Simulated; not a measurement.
# What r²SCAN and CCSD(T) cost for C2H2N

C2H2N (SMILES C1=[N+]=C1) has 5 atoms, and is taken here with a charge of +1 and with spin multiplicity 1. A run at the CCSD(T)/def2-TZVPP level (121 basis functions) took 4.2 s, on 1 thread of an Intel Xeon Platinum 8488C (Sapphire Rapids).

Neighbour distances: C–N 1.34 Å, C–C 1.35 Å, C–H 1.09 Å. Single points, run with an electronic-structure code. Each one ran with 1 thread of an Intel Xeon Platinum 8488C (Sapphire Rapids).

| Method | Basis | Energy (hartree) | Correlation energy (hartree) | HOMO–LUMO gap (eV) | Wall time | Notes |
| --- | --- | --- | --- | --- | --- | --- |
| PBE0 | def2-TZVPD (129 functions) | −131.63081 | – | 7.43 | 1.7 s | also forces |
| CCSD(T) | def2-TZVPP (121 functions) | −131.51350 | −0.49470 | – | 4.2 s | 3 frozen orbitals |

No ratio is drawn from the two times, since the runs differ in settings.

Another geometry was used too. Neighbour distances: C–N 1.33 Å, C–C 1.37 Å, C–H 1.08 Å. Single point, run with an electronic-structure code. Settings: def2-SVP (52 functions); no search from other starts. r²SCAN-D4 took 0.63 s on 1 thread of an Intel Xeon Platinum 8488C (Sapphire Rapids). Result: energy −131.55358 hartree.

The CCSD(T)/def2-TZVPP run was launched with `dft run input.yaml --threads 1 --pin off --max-ram 2610MiB --events-out events.jsonl --progress --plain --runs-dir runs`.

Times are wall-clock times, each measured once on a host shared with other jobs, which makes it rough. The times of the program are those of a development build of December 2026. Unless noted, its times include a search for a lower state from other starts. The results hold for the settings shown, and need not be converged.
